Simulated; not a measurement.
# Nb2WSe5 at 2 levels of theory: results, times and hardware

The system is a crystal of composition Nb2WSe5. A run at the r²SCAN level (8 atoms, 12×12×2 k mesh) took 32 s, on 1 thread of an AMD EPYC 9R45 (Zen 5). Every run below took under a minute.

Cell: 8 atoms, space group P-6m2, edges of 3.391, 3.391 and 18.328 Å, angles of 90°, 90° and 120°, 22.82 Å³ per atom. Single points with forces and stress, computed with an electronic-structure code. Settings: no spin polarisation. Each run used 1 thread of an AMD EPYC 9R45 (Zen 5).
- PBE (plane waves to 420 eV with PAW; 6×6×2 mesh): 5.0 s; no gap, pressure 0.0 GPa, largest force 0.007 eV/Å
- r²SCAN (plane waves to 500 eV with PAW; 12×12×2 mesh): 32 s; no gap, pressure −1.3 GPa, largest force 0.283 eV/Å

No ratio is drawn from the two times, since the runs differ in settings.

The r²SCAN run was launched with `dft run input.yaml --threads 1 --pin off --max-ram 2560MiB --backend cpu --events-out ev --progress --plain --runs-dir out`.

Each time is the wall time of a single run on a host shared with other jobs, which makes it rough. The times of the program are those of a development build of December 2026. Results belong to these settings; their convergence is not shown here.
